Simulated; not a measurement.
# How long does PBE0 take for C9H6N2?

C9H6N2 (SMILES N#CC1=C(C#N)C2C=CC1C2) has 17 atoms, and is taken here as neutral and with spin multiplicity 1. A geometry optimisation at the PBE0-D4/def2-TZVP level (377 basis functions) finished in 71 s, on 8 threads of an Arm Neoverse V2.

Neighbour distances at the start: C–N 1.18 Å, C–C 1.35 to 1.56 Å, C–H 1.10 to 1.11 Å. Geometry optimisation, run with an electronic-structure code. Settings: def2-TZVP (377 functions). PBE0-D4 took 71 s on 8 threads of an Arm Neoverse V2. Result: energy −455.61301 hartree, dipole 6.49 D.

Neighbour distances at the start: C–N 1.15 Å, C–C 1.33 to 1.54 Å, C–H 1.07 to 1.09 Å. Geometry optimisation, computed with an electronic-structure code. Settings: def2-SVP (184 functions). PBE-D4 took 9.5 s on 8 threads of an Arm Neoverse V2. Result: energy −455.10180 hartree, dipole 6.00 D.

The PBE0-D4/def2-TZVP run was launched with `dft run input.yaml --threads 8 --pin off --max-ram 22528MiB --backend cpu --events-out ev --progress --plain --runs-dir out`.

Times are wall-clock times, each measured once on a host shared with other jobs, which makes it rough. The program was a development build of December 2026, and later builds may differ in speed. Unless noted, its times include a search for a lower state from other starts. Results belong to these settings; their convergence is not shown here.
